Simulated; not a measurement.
# Timings for LaRuAs: PBEsol and r²SCAN

The system is a crystal of composition LaRuAs. A run at the r²SCAN level (6 atoms, 8×8×8 k mesh) needed 2.6 min, on 1 thread of an Intel Xeon Platinum 8488C (Sapphire Rapids), building on an earlier run. Every run below took under five minutes.

Cell: 6 atoms, space group I4_1md, edges of 4.188, 4.188 and 8.042 Å, angles of 74.9°, 74.9° and 90°, 21.86 Å³ per atom. Single point with forces, stress, bands on a path, DOS, Bader charges, populations and fields on a grid, run with an electronic-structure code. Settings: plane waves to 500 eV with PAW; an 8×8×8 k mesh; no spin polarisation; started from an earlier run. r²SCAN took 2.6 min on 1 thread of an Intel Xeon Platinum 8488C (Sapphire Rapids). Result: no gap, pressure 0.7 GPa, largest force 0.175 eV/Å.

Another cell: 6 atoms, space group I4_1md, edges of 4.218, 4.218 and 8.100 Å, angles of 74.9°, 74.9° and 90°, 22.34 Å³ per atom. Single point with forces, stress, bands on a path, DOS, Bader charges, populations and fields on a grid, run with an electronic-structure code. Settings: plane waves to 420 eV with PAW; a 6×6×6 k mesh; noncollinear spin; started from an earlier run. PBEsol took 4.2 min on 2 threads of an Arm Neoverse V1. Result: no gap, pressure −5.0 GPa, largest force 0.123 eV/Å.

The r²SCAN run was launched with `dft run input.yaml --threads 1 --pin off --max-ram 2560MiB --backend cpu --events-out ev --progress --plain --runs-dir out`.

Times are wall-clock times, each measured once on a shared host, where other jobs can slow it. The program was a development build of December 2026, and later builds may differ in speed. Some runs may not have reached the lowest state. Results belong to these settings; their convergence is not shown here.
